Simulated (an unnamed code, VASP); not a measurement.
# How long does HSE06 take for Cs7Pb8Br23?

The system is a supercell of composition Cs7Pb8Br23. A run at the HSE06 level (38 atoms, 1×1×1 shifted k mesh) finished in 23 s in the unnamed code, on one NVIDIA GB300 GPU and 8 threads of an Arm Neoverse V2.

Cell: 38 atoms, edges of 11.763 Å, angles of 90°, 42.84 Å³ per atom. Single point with forces, populations and analysis of states, run with the unnamed code. Settings: plane waves to 420 eV with PAW; a 1×1×1 shifted k mesh; no spin polarisation; symmetry off. HSE06 took 23 s on one NVIDIA GB300 GPU and 8 threads of an Arm Neoverse V2. Result: gap 3.39 eV, largest force 0.065 eV/Å.

Starting cell: 38 atoms, edges of 11.763 Å, angles of 90°, 42.84 Å³ per atom. Its atoms' positions may differ from those above. Relaxation of the atoms, computed with VASP 6.6.1. Settings: plane waves to 450 eV with PAW (Br, Cs_sv, Pb_d); a 1×1×1 shifted k mesh; no spin polarisation; symmetry off; PBEsol with 4 MPI ranks on an Intel Xeon Platinum 8559C (Emerald Rapids). Result: gap 2.51 eV.

The HSE06 run was launched with `dft run in.yaml --threads 8 --pin off --max-ram 118750MiB --runs-dir r --events-out ev --progress --plain --backend cuda --devices 0,`.

Times are wall-clock times, each measured once on a shared host, where other jobs can slow it. Other jobs may have used the GPU too. The unnamed code was a development build of December 2026, and later builds may differ in speed. Gaps lie between the cell's highest filled and lowest empty level on the k mesh. The results hold for the settings shown, and need not be converged.
